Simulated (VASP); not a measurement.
The cost of calculations on NiO

The system is a periodic cell of composition NiO. A run at the r²SCAN+U level (4 atoms, 2×3×3 shifted k mesh) needed 68 s in VASP, with 1 MPI rank on an Intel Xeon. Every run below took under five minutes.

Cell: 4 atoms, space group P1, edges of 5.476, 2.750 and 2.939 Å, angles of 64°, 62.1° and 63.8°, 8.39 Å³ per atom. Single points with forces, stress, populations and fields on a grid, run with VASP 6.6.1. Settings: a 2×3×3 shifted k mesh; spin-polarised. Hardware for each run: 1 MPI rank on an Intel Xeon.

Method    Basis                Gap (eV)  Pressure (GPa)  Largest force (eV/Å)  Wall time  Notes
PBE+U     PAW (Ni, O), 600 eV  3.60      22.8            2.331                 21 s       U = 6 eV on Ni
r²SCAN+U  PAW (Ni, O), 660 eV  4.79      18.9            2.492                 68 s       U = 6 eV on Ni

No cost ratio is given, since the runs differ in settings. The forces show that the atoms are well away from equilibrium. The time of r²SCAN+U includes a first step with PBE, which took 20 s.

Each step of the r²SCAN+U run was launched with:
    mpirun -np 1 vasp_std > vasp.out

Each time is the wall time of a single run on a shared host, where other jobs can slow it. Gaps are read on the k mesh, which can miss the band edges. The 2×3×3 mesh is coarse, and a denser one would cost more. The results hold for the settings shown, and need not be converged.
